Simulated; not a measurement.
Timings for TiF2: PBE, CCSDT(Q) and more

TiF2 has 3 atoms, and is taken here with a charge of +1 and with spin multiplicity 6, which need not be its ground state. A run at the CCSDT(Q)/def2-SVP level (59 basis functions) needed 2.1 min, on one NVIDIA H100 GPU and 2 threads of an AMD EPYC 7R13 (Zen 3).

Neighbour distances: Ti–F 2.02 Å. Single points, run with an electronic-structure code. Settings: def2-SVP (59 functions); unrestricted.

Method    Energy (hartree)  Correlation energy (hartree)  Wall time  Hardware                                            Notes
PBE       −1047.86425       –                             81 s       1 thread, AMD EPYC 7R13 (Zen 3)
r²SCAN    −1048.18656       –                             2.8 min    1 thread, AMD EPYC 7R13 (Zen 3)                     also forces
HF        −1046.62735       –                             12 s       1 thread, AMD EPYC 7R13 (Zen 3)
B3LYP     −1048.31124       –                             43 s       1 thread, AMD EPYC 7R13 (Zen 3)
PBE0      −1047.91503       –                             54 s       1 thread, AMD EPYC 7R13 (Zen 3)                     also forces
ωB97M-V   −1048.19315       –                             3.4 min    1 thread, AMD EPYC 7R13 (Zen 3)                     also forces
PBE-QIDH  −1047.63633       –                             38 s       1 thread, AMD EPYC 7R13 (Zen 3)                     11 frozen orbitals
RPA@PBE   −1047.15052       −0.54929                      85 s       1 thread, AMD EPYC 7R13 (Zen 3)                     11 frozen orbitals
CCSDT(Q)  −1046.95824       −0.33089                      2.1 min    1 × NVIDIA H100 + 2 threads, AMD EPYC 7R13 (Zen 3)  11 frozen orbitals

No ratio to PBE is drawn for the higher levels, because of different hardware or settings or searches for a lower state.

The CCSDT(Q) run was launched with:
    dft run in.yaml --threads 2 --pin off --events-out ev --progress --plain --max-ram 16896MiB --backend cuda --devices 0, --max-vram 18GiB

Times are wall-clock times, each measured once on a host shared with other jobs, which makes it rough. Other jobs may have used the GPU too. The times of the program are those of a development build of December 2026. Unless noted, its times include a search for a lower state from other starts. The results hold for the settings shown, and need not be converged.
